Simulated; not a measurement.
# The cost of calculations on C2H5CaClSi

C2H5CaClSi has 10 atoms, and is taken here as neutral and with spin multiplicity 1. A run at the r²SCAN-D4/def2-SVP level (113 basis functions) finished in 2.5 s, on 2 threads of an Arm Neoverse V2. Every run below took under ten seconds.

Neighbour distances include: Ca–Cl 2.60 Å, Ca–Si 3.42 Å, Si–Cl 2.09 Å, Ca–C 2.32 to 3.09 Å. Single points, run with an electronic-structure code. Each run used 2 threads of an Arm Neoverse V2.

| Method | Basis | Energy (hartree) | Wall time | Notes |
| --- | --- | --- | --- | --- |
| r²SCAN-D4 | def2-SVP (113 functions) | −1505.95970 | 2.5 s | no search from other starts |
| HF | STO-3G (46 functions) | −1487.80637 | 0.20 s |  |

No ratio is drawn from the two times, since the runs differ in settings.

The r²SCAN-D4/def2-SVP run was launched with `dft run input.yaml --threads 2 --pin off --max-ram 4350MiB --events-out events.jsonl --progress --plain --runs-dir runs`.

Times are wall-clock times, each measured once on a shared host, where other jobs can slow it. The times of the program are those of a development build of December 2026. Unless noted, its times include a search for a lower state from other starts. Results belong to these settings; their convergence is not shown here.
